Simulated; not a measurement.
# What LDA and ωB97M-V cost for GaGeSiH6F

GaGeSiH6F has 10 atoms, and is taken here with a charge of +1 and with spin multiplicity 2. A run at the ωB97M-V/x2c-TZVPPall level (253 basis functions) finished in 40 s, on 4 threads of an Arm Neoverse V2.

Neighbour distances include: Ge–Si 2.38 Å, Ga–Si 2.40 Å, Ga–F 1.77 Å, Ge–H 1.54 Å. Single points, computed with an electronic-structure code. Settings: unrestricted. Each one ran with 4 threads of an Arm Neoverse V2.
- LDA (6-31G*, 108 functions): 2.3 s; energy −4385.86268 hartree
- ωB97M-V (x2c-TZVPPall, 253 functions; also forces): 40 s; energy −4435.64331 hartree

No ratio is drawn from the two times, since the runs differ in settings.

The ωB97M-V/x2c-TZVPPall run was launched with `dft run in.yaml --threads 4 --pin off --events-out ev --progress --plain --max-ram 10444MiB`.

Each time is the wall time of a single run on a shared host, where other jobs can slow it. The times of the program are those of a development build of December 2026. Unless noted, its times include a search for a lower state from other starts. Results belong to these settings; their convergence is not shown here.
